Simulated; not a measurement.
# C5H11NO: results and run times by method

C5H11NO (SMILES CNCCC(C)=O) has 18 atoms, and is taken here as neutral and with spin multiplicity 1. A run at the r²SCAN-D4/def2-SVP level (153 basis functions) needed 2.0 s, on 4 threads of an Arm Neoverse V1. Every run below took under ten seconds.

Neighbour distances include: C–O 1.20 Å, C–N 1.45 Å, C–C 1.51 to 1.54 Å, N–H 1.02 Å. Single points, computed with an electronic-structure code. Each one ran with 4 threads of an Arm Neoverse V1.
- r²SCAN-D4 (def2-SVP, 153 functions; no search from other starts): 2.0 s; energy −326.68116 hartree
- HF (STO-3G, 46 functions): 0.22 s; energy −320.99709 hartree

No cost ratio is given, since the runs differ in settings.

The r²SCAN-D4/def2-SVP run was launched with `dft run input.yaml --threads 4 --pin off --max-ram 8700MiB --events-out events.jsonl --progress --plain --runs-dir runs`.

Times are wall-clock times, each measured once on a host shared with other jobs, which makes it rough. The times of the program are those of a development build of December 2026. Unless noted, its times include a search for a lower state from other starts. The results hold for the settings shown, and need not be converged.
